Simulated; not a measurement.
# How long does RPA@PBE take for Zn10O10?

Zn10O10 has 20 atoms, and is taken here as neutral and with spin multiplicity 1. A run at the RPA@PBE/def2-SVP level (450 basis functions) needed 10 s, on one NVIDIA H100 GPU and 2 threads of an AMD EPYC 7R13 (Zen 3), building on an earlier run. Every run below took under a minute.

Neighbour distances: Zn–Zn 2.39 to 3.03 Å, Zn–O 1.76 to 2.25 Å, O–O 1.53 to 1.54 Å. Single points, computed with an electronic-structure code. Settings: def2-SVP (450 functions); no search from other starts; started from an earlier run. Hardware for each run: one NVIDIA H100 GPU and 2 threads of an AMD EPYC 7R13 (Zen 3).

| Method | Energy (hartree) | Correlation energy (hartree) | HOMO–LUMO gap (eV) | Dipole (D) | Wall time | Notes |
| --- | --- | --- | --- | --- | --- | --- |
| PBE-D4 | −18539.85580 | – | 2.02 | 4.86 | 4.0 s | density fitting; also forces |
| r²SCAN-D4 | −18542.85708 | – | 2.44 | – | 4.7 s | density fitting |
| PBE0-D4 | −18540.04879 | – | 3.82 | – | 5.0 s | density fitting |
| MP2 | −18528.66016 | −4.93143 | – | – | 6.0 s | 100 frozen orbitals |
| RPA@PBE | −18529.89604 | −6.57145 | – | – | 10 s | 100 frozen orbitals |

No ratio to PBE-D4 is drawn for the higher levels, since the runs differ in settings.

The RPA@PBE run was launched with `dft run in.yaml --threads 2 --pin off --events-out ev --progress --plain --max-ram 20480MiB --backend cuda --devices 0, --max-vram 18GiB`.

Times are wall-clock times, each measured once on a shared host, where other jobs can slow it. Other jobs may have used the GPU too. The program was a development build of December 2026, and later builds may differ in speed. The results hold for the settings shown, and need not be converged.
